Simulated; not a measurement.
# Timings for AsSe9: PBE and r²SCAN

AsSe9 has 10 atoms, and is taken here with a charge of −1 and with spin multiplicity 3, which need not be its ground state. A run at the r²SCAN-D4/def2-SVP level (320 basis functions) took 3.2 min, on 4 threads of an Arm Neoverse V2, building on an earlier run. Every run below took under five minutes.

Neighbour distances: Se–Se 2.33 to 2.43 Å, As–Se 2.27 to 2.58 Å. Single points, run with an electronic-structure code. Settings: def2-SVP (320 functions); unrestricted; no search from other starts. Each run used 4 threads of an Arm Neoverse V2.
- PBE-D4: 65 s; energy −23843.70439 hartree
- r²SCAN-D4 (started from an earlier run): 3.2 min; energy −23847.17089 hartree

No cost ratio is given, since the runs differ in settings. The highest filled level lies above zero in at least one run, where the extra charge is then held only by the finite basis.

The r²SCAN-D4 run was launched with `dft run in.yaml --threads 4 --pin off --events-out ev --progress --plain --max-ram 6963MiB`.

Times are wall-clock times, each measured once on a shared host, where other jobs can slow it. The times of the program are those of a development build of December 2026. The results hold for the settings shown, and need not be converged.
